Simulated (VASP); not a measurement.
# How long does r²SCAN take for Mg?

The system is a crystal of composition Mg. A relaxation of cell and atoms at the r²SCAN level (4 atoms, 6×6×4 k mesh) took 44 min in VASP, with 1 MPI rank on an Intel Xeon Platinum 8259CL (Cascade Lake).

Starting cell: 4 atoms, space group Cmce, edges of 5.900, 5.900 and 4.694 Å, angles of 90°, 90° and 145°, 23.42 Å³ per atom. Relaxations of cell and atoms, run with VASP 6.6.1. Settings: plane waves to 600 eV with PAW (Mg); a 6×6×4 k mesh; no spin polarisation.
- PBE: 17 min with 1 MPI rank on an AMD EPYC 7571; relaxed volume 24.36 Å³/atom, no gap
- PBEsol: 11 min with 1 MPI rank on an Intel Xeon 6975P-C (Granite Rapids); relaxed volume 23.89 Å³/atom, no gap
- r²SCAN: 44 min with 1 MPI rank on an Intel Xeon Platinum 8259CL (Cascade Lake); relaxed volume 23.77 Å³/atom, no gap

No ratio to PBE is drawn for r²SCAN, since the runs differ in hardware. The cell relaxes to 23.77 Å³ per atom with r²SCAN, against 24.36 with PBE. The time of r²SCAN includes a first step with PBE, which took 36 s.

Each step of the r²SCAN run was launched with `mpirun -np 1 vasp_std > vasp.out`.

Times are wall-clock times, each measured once on a host shared with other jobs, which makes it rough. The results hold for the settings shown, and need not be converged.
